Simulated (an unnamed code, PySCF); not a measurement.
# How long does CCSD(T) take for C4H8N2O?

C4H8N2O (SMILES N=CCCC(N)=O) has 15 atoms, and is taken here as neutral and with spin multiplicity 1. A run at the CCSD(T)/def2-SVP level (138 basis functions) took 27 s in the unnamed code, on 4 threads of an Arm Neoverse V1.

Neighbour distances include: C–O 1.23 Å, C–N 1.28 to 1.37 Å, C–C 1.51 to 1.53 Å, N–H 1.02 to 1.04 Å. Single points, run with the unnamed code. Each one ran with 4 threads of an Arm Neoverse V1.

| Method | Basis | Energy (hartree) | Correlation energy (hartree) | Wall time | Notes |
| --- | --- | --- | --- | --- | --- |
| MP2 | def2-TZVPP (329 functions) | −341.32920 | −1.30074 | 7.8 s | 7 frozen orbitals |
| CCSD(T) | def2-SVP (138 functions) | −340.78450 | −1.14804 | 27 s | 7 frozen orbitals |

No cost ratio is given, since the runs differ in settings.

Another geometry was used too. Neighbour distances include: C–O 1.21 Å, C–N 1.25 to 1.35 Å, C–C 1.50 to 1.53 Å, N–H 1.00 to 1.02 Å. TDDFT calculation with polarisability, run with PySCF 2.14.0 (with in-house routines). Settings: def2-SVPD (207 functions); density fitting; PBE0 (6 singlets and 2 triplets). Result: lowest singlet excitation 5.13 eV, HOMO–LUMO gap 7.05 eV.

Another geometry was used too. Neighbour distances include: C–O 1.21 Å, C–N 1.25 to 1.36 Å, C–C 1.49 to 1.53 Å, N–H 1.00 to 1.02 Å. Single point, computed with the unnamed code. Settings: def2-SVP (138 functions); no search from other starts. r²SCAN-D4 took 1.8 s on 4 threads of an Arm Neoverse V1. Result: energy −341.52354 hartree.

The CCSD(T)/def2-SVP run was launched with `dft run input.yaml --threads 4 --pin off --max-ram 7830MiB --events-out events.jsonl --progress --plain --runs-dir runs`.

Each time is the wall time of a single run on a host shared with other jobs, which makes it rough. The unnamed code was a development build of December 2026, and later builds may differ in speed. Unless noted, its times include a search for a lower state from other starts. The results hold for the settings shown, and need not be converged.
